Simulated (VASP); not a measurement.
# How long does HSE06 take for BaZn4As3?

The system is a crystal of composition BaZn4As3. A run at the HSE06 level (8 atoms, 3×3×1 k mesh) finished in 14 min in VASP, with 1 MPI rank on an Intel Xeon.

Cell: 8 atoms, space group P4/mmm, edges of 4.100, 4.100 and 10.370 Å, angles of 90°, 21.79 Å³ per atom. Single points with forces and stress, computed with VASP 6.6.1.
- PBE (plane waves to 520 eV with PAW (As, Ba_sv, Zn); 5×5×2 mesh; no spin polarisation): 86 s with 1 MPI rank on an Intel Xeon Platinum 8375C (Ice Lake); no gap, pressure 4.6 GPa, largest force 1.564 eV/Å
- PBEsol (plane waves to 500 eV with PAW (As, Ba_sv, Zn); 6×6×2 mesh; spin-polarised; also populations): 9.0 min with 1 MPI rank on an AMD EPYC (Zen 5); no gap, pressure 1.3 GPa, largest force 1.311 eV/Å
- HSE06 (plane waves to 400 eV with PAW (As, Ba_sv, Zn); 3×3×1 mesh; no spin polarisation): 14 min with 1 MPI rank on an Intel Xeon; no gap, pressure 3.7 GPa, largest force 1.294 eV/Å

No ratio to PBE is drawn for HSE06, since the runs differ in hardware and settings. The forces show that the atoms are well away from equilibrium. The time of HSE06 includes a first step with PBE, which took 18 s.

Each step of the HSE06 run was launched with `mpirun -np 1 vasp_std > vasp.out`.

Each time is the wall time of a single run on a shared host, where other jobs can slow it. The 3×3×1 mesh is coarse, and a denser one would cost more. The results hold for the settings shown, and need not be converged.
